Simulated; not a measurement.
# The cost of calculations on BSnH5

BSnH5 has 7 atoms, and is taken here as neutral and with spin multiplicity 1. A run at the CCSD(T)/def2-TZVPP level (151 basis functions) needed 22 s, on 2 threads of an Arm Neoverse V1. Every run below took under a minute.

Neighbour distances: B–Sn 2.44 Å, Sn–H 1.77 to 1.99 Å, B–H 1.20 to 1.29 Å. Single points, computed with an electronic-structure code. Settings: def2-TZVPP (151 functions); core potential. Hardware for each run: 2 threads of an Arm Neoverse V1.
- PBE-D4: 1.3 s; energy −242.07573 hartree
- r²SCAN-D4: 3.0 s; energy −242.18822 hartree
- B3LYP-D4: 1.9 s; energy −242.22471 hartree
- PBE0-D4: 1.8 s; energy −242.09454 hartree, HOMO–LUMO gap 4.62 eV
- ωB97M-V: 6.5 s; energy −242.04456 hartree
- CCSD(T) (5 frozen orbitals): 22 s; energy −241.40820 hartree, correlation energy −0.50093 hartree

At the same numerical settings on the same kind of machine, r²SCAN-D4 took about 2.3 times as long as PBE-D4, ωB97M-V about 5.0 times and CCSD(T) about 17 times.

The CCSD(T) run was launched with `dft run in.yaml --threads 2 --pin off --events-out ev --progress --plain --max-ram 4352MiB`.

Each time is the wall time of a single run on a shared host, where other jobs can slow it. The program was a development build of December 2026, and later builds may differ in speed. Unless noted, its times include a search for a lower state from other starts. The results hold for the settings shown, and need not be converged.
